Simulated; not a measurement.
# How long does r²SCAN take for C5H2BrN3?

C5H2BrN3 (SMILES N#Cc1nnccc1Br) has 11 atoms, and is taken here as neutral and with spin multiplicity 1. A run at the r²SCAN-D4/def2-SVP level (154 basis functions) finished in 3.9 s, on 2 threads of an Intel Xeon at 2.7 GHz.

Neighbour distances include: C–Br 1.90 Å, N–N 1.29 Å, C–N 1.14 to 1.33 Å, C–C 1.38 to 1.42 Å. Single points, computed with an electronic-structure code. Hardware for each run: 2 threads of an Intel Xeon at 2.7 GHz.

| Method | Basis | Energy (hartree) | HOMO–LUMO gap (eV) | Wall time | Notes |
| --- | --- | --- | --- | --- | --- |
| r²SCAN-D4 | def2-SVP (154 functions) | −2929.29065 | 2.82 | 3.9 s | no search from other starts |
| HF | STO-3G (60 functions) | −2893.98871 | – | 0.94 s |  |

No cost ratio is given, since the runs differ in settings.

The r²SCAN-D4/def2-SVP run was launched with `dft run input.yaml --threads 2 --pin off --max-ram 5220MiB --events-out events.jsonl --progress --plain --runs-dir runs`.

Times are wall-clock times, each measured once on a shared host, where other jobs can slow it. The program was a development build of December 2026, and later builds may differ in speed. Unless noted, its times include a search for a lower state from other starts. The results hold for the settings shown, and need not be converged.
